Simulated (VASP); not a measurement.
How long does r²SCAN take for ScHfOs2?

The system is a crystal of composition ScHfOs2. A run at the r²SCAN level (4 atoms, 12×12×12 k mesh) needed 8.4 min in VASP, with 1 MPI rank on an Intel Xeon Platinum 8375C (Ice Lake). Every run below took under ten minutes.

Cell: 4 atoms, space group Fm-3m, edges of 4.554 Å, angles of 60°, 16.70 Å³ per atom. Single points, computed with VASP 6.6.1. Settings: no spin polarisation.

Method  Basis                           k mesh    Gap (eV)  Pressure (GPa)  Wall time  Hardware                                                 Notes
PBE     PAW (Hf_pv, Os, Sc_sv), 600 eV  6×6×6     none      2.4             21 s       1 MPI rank, Intel Xeon Platinum 8488C (Sapphire Rapids)
r²SCAN  PAW (Hf_pv, Os, Sc_sv), 660 eV  12×12×12  none      −0.1            8.4 min    1 MPI rank, Intel Xeon Platinum 8375C (Ice Lake)         also fields on a grid

No ratio is drawn from the two times, since the runs differ in hardware and settings. The time of r²SCAN includes a first step with PBE, which took 2.1 min.

Each step of the r²SCAN run was launched with:
    mpirun -np 1 vasp_std > vasp.out

Times are wall-clock times, each measured once on a host shared with other jobs, which makes it rough. The results hold for the settings shown, and need not be converged.
